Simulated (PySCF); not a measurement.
Timings for C4H4F6: B97-2 and B3LYP

C4H4F6 (SMILES FC(F)(F)CCC(F)(F)F) has 14 atoms, and is taken here as neutral and with spin multiplicity 1. A run at the B3LYP/def2-SVP level (160 basis functions) took 18 s in PySCF, on 1 thread of an Arm Neoverse N1. Every run below took under a minute.

Neighbour distances: C–F 1.33 to 1.34 Å, C–C 1.52 to 1.53 Å, C–H 1.09 Å. NMR calculation, computed with PySCF 2.14.0 (with in-house routines). Settings: pcSseg-1 (190 functions); density fitting; continuum solvent, tetrahydrofuran. B97-2 took 44 s on 1 thread of an Arm Neoverse N1. Result: mean C shielding 102.9 ppm, mean H shielding 29.10 ppm, HOMO–LUMO gap 11.85 eV.

The geometry is the same as above. Single point, computed with PySCF 2.14.0 (with in-house routines). Settings: def2-SVP (160 functions); density fitting; continuum solvent, tetrahydrofuran. B3LYP took 18 s on 1 thread of an Arm Neoverse N1. Result: energy −753.35311 hartree, HOMO–LUMO gap 11.73 eV, dipole 3.48 D.

Times are wall-clock times, each measured once on a shared host, where other jobs can slow it. Results belong to these settings; their convergence is not shown here.
